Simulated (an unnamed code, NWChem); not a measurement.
# SnSiH3F3 at 15 levels of theory: results, times and hardware

SnSiH3F3 (SMILES [F][Sn]([F])([F])[SiH3]) has 8 atoms, and is taken here as neutral and with spin multiplicity 1. A run at the CCSD(T)/def2-TZVPP level (227 basis functions) needed 1.7 min in the unnamed code, on 4 threads of an Intel Xeon Platinum 8375C (Ice Lake).

Neighbour distances: Sn–Si 2.56 Å, Sn–F 1.90 Å, Si–H 1.48 Å. Single points, computed with the unnamed code. Settings: core potential. Each one ran with 4 threads of an Intel Xeon Platinum 8375C (Ice Lake).

| Method | Basis | Energy (hartree) | Correlation energy (hartree) | HOMO–LUMO gap (eV) | Dipole (D) | Wall time | Notes |
| --- | --- | --- | --- | --- | --- | --- | --- |
| LDA | def2-TZVPP (227 functions) | −801.95641 | – | 5.22 | – | 0.90 s |  |
| revPBE-D4 | def2-TZVPP (227 functions) | −805.27415 | – | 5.41 | – | 1.3 s |  |
| B97M-V | def2-TZVPP (227 functions) | −805.19791 | – | 5.99 | – | 4.7 s |  |
| r²SCAN-D4 | def2-TZVPP (227 functions) | −805.31349 | – | 5.99 | 5.42 | 2.6 s | also forces |
| HSE06-D4 | def2-TZVPP (227 functions) | −804.95644 | – | 6.88 | – | 2.2 s |  |
| PBE0-D4 | def2-TZVPP (227 functions) | −804.97715 | – | 7.64 | – | 1.9 s |  |
| r²SCANh-D4 | def2-TZVPP (227 functions) | −805.28148 | – | 6.82 | – | 3.0 s |  |
| B2PLYP | def2-TZVPP (227 functions) | −804.89252 | – | – | – | 3.6 s | 12 frozen orbitals |
| MP2 | def2-QZVPP (413 functions) | −804.11903 | −1.49287 | – | – | 11 s | 12 frozen orbitals |
| RPA@PBE | def2-TZVPP (227 functions) | −804.31900 | −1.81067 | – | – | 4.0 s | 12 frozen orbitals |
| CCSD(T) | def2-TZVPP (227 functions) | −803.84058 | −1.24239 | – | – | 1.7 min | 12 frozen orbitals |

With matching settings and hardware, B2PLYP/def2-TZVPP took about 2.7 times as long as revPBE-D4/def2-TZVPP, RPA@PBE/def2-TZVPP about 3.1 times and CCSD(T)/def2-TZVPP about 77 times. No ratio to revPBE-D4/def2-TZVPP is drawn for r²SCAN-D4/def2-TZVPP or MP2/def2-QZVPP, since the runs differ in settings.

Neighbour distances: Sn–Si 2.56 Å, Sn–F 1.90 Å, Si–H 1.48 Å. Single points with forces, run with NWChem 7.3.0. Each run used 1 thread of an AMD EPYC 9R45 (Zen 5).

| Method | Basis | Energy (hartree) | HOMO–LUMO gap (eV) | Dipole (D) | Notes |
| --- | --- | --- | --- | --- | --- |
| PBE | def2-SVPD (149 functions) | −804.47403 | 5.37 | 5.49 | core potential |
| TPSS | 3-21G (77 functions) | −6586.29449 | 5.69 | 3.90 |  |
| HF | def2-SVP (101 functions) | −802.08719 | 14.62 | 5.91 | core potential |
| PBE0 | def2-SVP (101 functions) | −804.46572 | – | – | core potential |

No ratio to PBE/def2-SVPD is drawn for TPSS/3-21G or PBE0/def2-SVP, since the runs differ in settings.

The CCSD(T)/def2-TZVPP run was launched with `dft run in.yaml --threads 4 --pin off --events-out ev --progress --plain --max-ram 10444MiB`.

Times are wall-clock times, each measured once on a host shared with other jobs, which makes it rough. The unnamed code was a development build of December 2026, and later builds may differ in speed. Unless noted, its times include a search for a lower state from other starts. Results belong to these settings; their convergence is not shown here.
